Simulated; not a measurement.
# The cost of calculations on C2H6CuO

C2H6CuO has 10 atoms, and is taken here with a charge of +1 and with spin multiplicity 3, which need not be its ground state. A run at the PBE0/def2-TZVPD level (216 basis functions) took 26 s, on 2 threads of an Arm Neoverse V1. Every run below took under a minute.

Neighbour distances include: Cu–O 1.93 Å, Cu–C 2.05 Å, C–C 1.39 Å, O–H 0.98 Å. Single point, computed with an electronic-structure code. Settings: def2-TZVPD (216 functions); unrestricted. PBE0 took 26 s on 2 threads of an Arm Neoverse V1. Result: energy −1794.83471 hartree.

Another geometry was used too. Neighbour distances include: Cu–O 1.95 Å, Cu–C 2.08 Å, C–C 1.36 Å, O–H 0.97 Å. Single point, computed with an electronic-structure code. Settings: def2-SVP (103 functions); unrestricted; no search from other starts. r²SCAN-D4 took 4.8 s on 2 threads of an Arm Neoverse V1. Result: energy −1794.73993 hartree.

The PBE0/def2-TZVPD run was launched with `dft run input.yaml --threads 2 --pin off --max-ram 4350MiB --events-out events.jsonl --progress --plain --runs-dir runs`.

Times are wall-clock times, each measured once on a shared host, where other jobs can slow it. The program was a development build of December 2026, and later builds may differ in speed. Unless noted, its times include a search for a lower state from other starts. The results hold for the settings shown, and need not be converged.
